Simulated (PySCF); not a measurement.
# What M06-L and TPSSh cost for BiH4O2

BiH4O2 has 7 atoms, and is taken here with a charge of +3 and with spin multiplicity 1. A run at the TPSSh level (74 basis functions) needed 4.1 s in PySCF, on 2 threads of an Intel Xeon Platinum 8488C (Sapphire Rapids), building on an earlier run. Every run below took under ten seconds.

Neighbour distances: Bi–O 2.21 Å, O–H 1.00 Å. Single points with forces, computed with PySCF 2.14.0. Settings: Bi def2-SVP with ECP60, O def2-SVP, H def2-SVP (74 functions); density fitting; started from an earlier run. Each one ran with 2 threads of an Intel Xeon Platinum 8488C (Sapphire Rapids).

| Method | Energy (hartree) | HOMO–LUMO gap (eV) | Wall time |
| --- | --- | --- | --- |
| M06-L | −366.08538 | 4.10 | 4.3 s |
| TPSSh | −365.88908 | 4.68 | 4.1 s |

No ratio is drawn from the two times, because of a start from an earlier run.

The TPSSh run was launched with `OMP_NUM_THREADS=2 python run.py`.

Each time is the wall time of a single run on a host shared with other jobs, which makes it rough. The results hold for the settings shown, and need not be converged.
